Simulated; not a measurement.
AgI2 at 11 levels of theory: results, times and hardware

AgI2 has 3 atoms, and is taken here as neutral and with spin multiplicity 4, which need not be its ground state. A run at the CCSD(T)/def2-SVP level (83 basis functions) needed 17 s, on 4 threads of an Intel Xeon 6975P-C (Granite Rapids), building on an earlier run. Every run below took under a minute.

Neighbour distances: Ag–I 3.55 Å. Single points, computed with an electronic-structure code. Settings: unrestricted; no search from other starts; core potential; started from an earlier run. Hardware for each run: 4 threads of an Intel Xeon 6975P-C (Granite Rapids).

Method     Basis                      Energy (hartree)  Correlation energy (hartree)  Wall time  Notes
BLYP-D4    def2-TZVP (140 functions)  −742.21407        –                             31 s
PBE-D4     def2-TZVP (140 functions)  −742.32660        –                             24 s
r²SCAN-D4  def2-TZVP (140 functions)  −742.61481        –                             8.5 s
HF         def2-TZVP (140 functions)  −739.42315        –                             4.0 s
B3LYP-D4   def2-TZVP (140 functions)  −742.59243        –                             9.0 s
PBE0-D4    def2-TZVP (140 functions)  −742.35900        –                             9.5 s
ωB97M-V    def2-TZVP (140 functions)  −742.23394        –                             22 s
PBE-QIDH   def2-TZVP (140 functions)  −741.91906        –                             50 s       8 frozen orbitals
MP2        def2-TZVP (140 functions)  −740.82702        −1.40387                      29 s       8 frozen orbitals
RPA@PBE    def2-TZVP (140 functions)  −741.17422        −1.83982                      24 s       8 frozen orbitals
CCSD(T)    def2-SVP (83 functions)    −739.91757        −0.54482                      17 s       8 frozen orbitals

No ratio to PBE-D4/def2-TZVP is drawn for the higher levels, because of different settings or a start from an earlier run.

The CCSD(T)/def2-SVP run was launched with:
    dft run in.yaml --threads 4 --pin off --events-out ev --progress --plain --max-ram 3916MiB

Times are wall-clock times, each measured once on a host shared with other jobs, which makes it rough. The program was a development build of December 2026, and later builds may differ in speed. The results hold for the settings shown, and need not be converged.
